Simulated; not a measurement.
# The cost of calculations on La3BN4

The system is a crystal of composition La3BN4. A run at the HSE06 level (8 atoms, 6×6×2 k mesh) took 3.0 min, on 4 threads of an Arm Neoverse V2. Every run below took under five minutes.

Cell: 8 atoms, space group P3m1, edges of 3.937, 3.937 and 11.426 Å, angles of 90°, 90° and 120°, 19.18 Å³ per atom. Single points with forces, stress and bands on a path, computed with an electronic-structure code. Settings: no spin polarisation. Each run used 4 threads of an Arm Neoverse V2.

| Method | Basis | k mesh | Gap (eV) | Pressure (GPa) | Largest force (eV/Å) | Wall time | Notes |
| --- | --- | --- | --- | --- | --- | --- | --- |
| PBE | PAW, 420 eV | 12×12×2 | none | 0.6 | 0.386 | 12 s |  |
| r²SCAN | PAW, 500 eV | 12×12×2 | none | 0.0 | 0.056 | 14 s |  |
| HSE06 | PAW, 420 eV | 6×6×2 | none | −1.1 | 0.190 | 3.0 min | also fields on a grid |

No ratio to PBE is drawn for r²SCAN or HSE06, since the runs differ in settings.

Starting cell: 8 atoms, space group P3m1, edges of 3.961, 3.961 and 11.386 Å, angles of 90°, 90° and 120°, 19.34 Å³ per atom. Relaxation of cell and atoms, run with an electronic-structure code. Settings: plane waves to 500 eV with PAW; a 6×6×2 k mesh; no spin polarisation. r²SCAN took 28 s on 4 threads of an Arm Neoverse V2. Result: relaxed volume 19.18 Å³/atom, no gap.

The HSE06 run was launched with `dft run input.yaml --threads 4 --pin off --max-ram 6451MiB --backend cpu --events-out ev --progress --plain --runs-dir out`.

Each time is the wall time of a single run on a host shared with other jobs, which makes it rough. The times of the program are those of a development build of December 2026. The results hold for the settings shown, and need not be converged.
